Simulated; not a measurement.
# The cost of calculations on C3H7NSe

C3H7NSe (SMILES CC(=N)C[SeH]) has 12 atoms, and is taken here as neutral and with spin multiplicity 1. A run at the CCSD(T)/def2-TZVPP level (270 basis functions) needed 5.8 min, on 4 threads of an Arm Neoverse V1. Every run below took under ten minutes.

Neighbour distances include: C–Se 1.96 Å, C–N 1.27 Å, C–C 1.50 Å, Se–H 1.47 Å. Single points, computed with an electronic-structure code. Each run used 4 threads of an Arm Neoverse V1.

| Method | Basis | Energy (hartree) | Correlation energy (hartree) | HOMO–LUMO gap (eV) | Dipole (D) | Wall time | Notes |
| --- | --- | --- | --- | --- | --- | --- | --- |
| PBE-D4 | def2-TZVPP (270 functions) | −2574.30989 | – | 3.96 | 2.63 | 3.2 s | also forces |
| r²SCAN-D4 | def2-TZVPP (270 functions) | −2574.77540 | – | 4.41 | 2.76 | 6.0 s | also forces |
| B3LYP-D4 | def2-TZVPP (270 functions) | −2574.94691 | – | 5.69 | 2.71 | 6.0 s | also forces |
| PBE0-D4 | def2-TZVPP (270 functions) | −2574.40381 | – | 6.16 | – | 3.7 s |  |
| ωB97X-V | def2-TZVPP (270 functions) | −2574.61700 | – | 10.72 | – | 10 s |  |
| B2PLYP | def2-TZVPP (270 functions) | −2574.35567 | – | – | – | 9.0 s | 13 frozen orbitals |
| MP2 | def2-QZVPP (527 functions) | −2573.41373 | −1.33595 | – | – | 46 s | 13 frozen orbitals |
| CCSD(T) | def2-TZVPP (270 functions) | −2573.09021 | −1.06781 | – | – | 5.8 min | 13 frozen orbitals |

On like hardware and at like settings, r²SCAN-D4/def2-TZVPP took about 1.9 times as long as PBE-D4/def2-TZVPP, and B3LYP-D4/def2-TZVPP about 1.9 times. No ratio to PBE-D4/def2-TZVPP is drawn for the other higher levels, since the runs differ in settings.

The CCSD(T)/def2-TZVPP run was launched with `dft run in.yaml --threads 4 --pin off --events-out ev --progress --plain --max-ram 10444MiB`.

Each time is the wall time of a single run on a shared host, where other jobs can slow it. The program was a development build of December 2026, and later builds may differ in speed. Unless noted, its times include a search for a lower state from other starts. The results hold for the settings shown, and need not be converged.
